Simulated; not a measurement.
# What PBE and HSE06 cost for Ga48N49

The system is a supercell of composition Ga48N49 with a charge of −1 per cell. A run at the HSE06 level (97 atoms, 1×1×1 shifted k mesh) needed 86 s, on one NVIDIA GB300 GPU and 8 threads of an Arm Neoverse V2.

Cell: 97 atoms, edges of 9.548, 11.025 and 10.371 Å, angles of 90°, 11.26 Å³ per atom. Single points with forces, populations and analysis of states, run with an electronic-structure code. Settings: a 1×1×1 shifted k mesh; no spin polarisation; symmetry off.

| Method | Basis | Gap (eV) | Largest force (eV/Å) | Wall time | Hardware |
| --- | --- | --- | --- | --- | --- |
| LDA | PAW, 420 eV | 1.24 | 0.238 | 9.0 s | 1 × NVIDIA H100 + 4 threads, AMD EPYC 7R13 (Zen 3) |
| PBE | PAW, 420 eV | 1.23 | 0.139 | 7.3 s | 1 × NVIDIA H100 + 4 threads, AMD EPYC 7R13 (Zen 3) |
| r²SCAN | PAW, 500 eV | 1.54 | 0.440 | 11 s | 1 × NVIDIA H100 + 4 threads, AMD EPYC 7R13 (Zen 3) |
| HSE06 | PAW, 420 eV | 2.43 | 0.188 | 86 s | 1 × NVIDIA GB300 + 8 threads, Arm Neoverse V2 |
| PBE0 | PAW, 420 eV | 3.17 | 0.195 | 85 s | 1 × NVIDIA H100 + 4 threads, AMD EPYC 7R13 (Zen 3) |

No ratio to PBE is drawn for r²SCAN, HSE06 or PBE0, because of different hardware or settings or a GPU on a shared host. From PBE to HSE06 the gap goes from 1.23 to 2.43 eV.

The HSE06 run was launched with `dft run in.yaml --threads 8 --pin off --max-ram 118750MiB --runs-dir r --events-out ev --progress --plain --backend cuda --devices 0,`.

Times are wall-clock times, each measured once on a host shared with other jobs, which makes it rough. Other jobs may have used the GPU too. The program was a development build of December 2026, and later builds may differ in speed. Gaps lie between the cell's highest filled and lowest empty level on the k mesh. Results belong to these settings; their convergence is not shown here.
